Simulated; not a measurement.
# How long does PBE0 take for Ca6O6?

Ca6O6 has 12 atoms, and is taken here as neutral and with spin multiplicity 3, which need not be its ground state. A run at the PBE0-D4/def2-SVP level (228 basis functions) needed 1.9 min, on 4 threads of an Arm Neoverse V1. Every run below took under five minutes.

Neighbour distances: Ca–Ca 3.13 to 3.77 Å, Ca–O 2.15 to 2.20 Å. Single points, run with an electronic-structure code. Settings: def2-SVP (228 functions); unrestricted; no search from other starts. Each run used 4 threads of an Arm Neoverse V1.

| Method | Energy (hartree) | Wall time | Notes |
| --- | --- | --- | --- |
| PBE-D4 | −4514.94391 | 60 s | started from an earlier run |
| r²SCAN-D4 | −4516.29606 | 2.9 min | started from an earlier run |
| PBE0-D4 | −4515.13361 | 1.9 min |  |

No ratio to PBE-D4 is drawn for r²SCAN-D4 or PBE0-D4, because of different settings or a start from an earlier run.

The PBE0-D4 run was launched with `dft run in.yaml --threads 4 --pin off --events-out ev --progress --plain --max-ram 6963MiB`.

Each time is the wall time of a single run on a host shared with other jobs, which makes it rough. The times of the program are those of a development build of December 2026. Results belong to these settings; their convergence is not shown here.
